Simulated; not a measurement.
# Timings for Ga49N47: PBE, HSE06 and more

The system is a supercell of composition Ga49N47. A run at the HSE06 level (96 atoms, 1×1×1 shifted k mesh) took 50 s, on one NVIDIA H100 GPU and 4 threads of an AMD EPYC 7R13 (Zen 3), building on an earlier run.

Cell: 96 atoms, edges of 11.150, 11.150 and 10.487 Å, angles of 90°, 90° and 120°, 11.76 Å³ per atom. Single points with forces, computed with an electronic-structure code. Settings: a 1×1×1 shifted k mesh; no spin polarisation. Each one ran with one NVIDIA H100 GPU and 4 threads of an AMD EPYC 7R13 (Zen 3).
- PBE (plane waves to 420 eV with PAW (an earlier set); started from an earlier run): 3.8 s; gap 0.42 eV, largest force 0.013 eV/Å
- r²SCAN (plane waves to 500 eV with PAW (an earlier set)): 6.8 s; gap 0.56 eV, largest force 0.091 eV/Å
- HSE06 (plane waves to 420 eV with PAW (an earlier set); started from an earlier run; also populations and analysis of states): 50 s; gap 1.06 eV, largest force 0.232 eV/Å

No ratio to PBE is drawn for r²SCAN or HSE06, since the runs differ in settings. From PBE to HSE06 the gap goes from 0.42 to 1.06 eV.

Times are wall-clock times, each measured once on a shared host, where other jobs can slow it. Other jobs may have used the GPU too. The times of the program are those of a development build of December 2026. Gaps lie between the cell's highest filled and lowest empty level on the k mesh. Results belong to these settings; their convergence is not shown here.
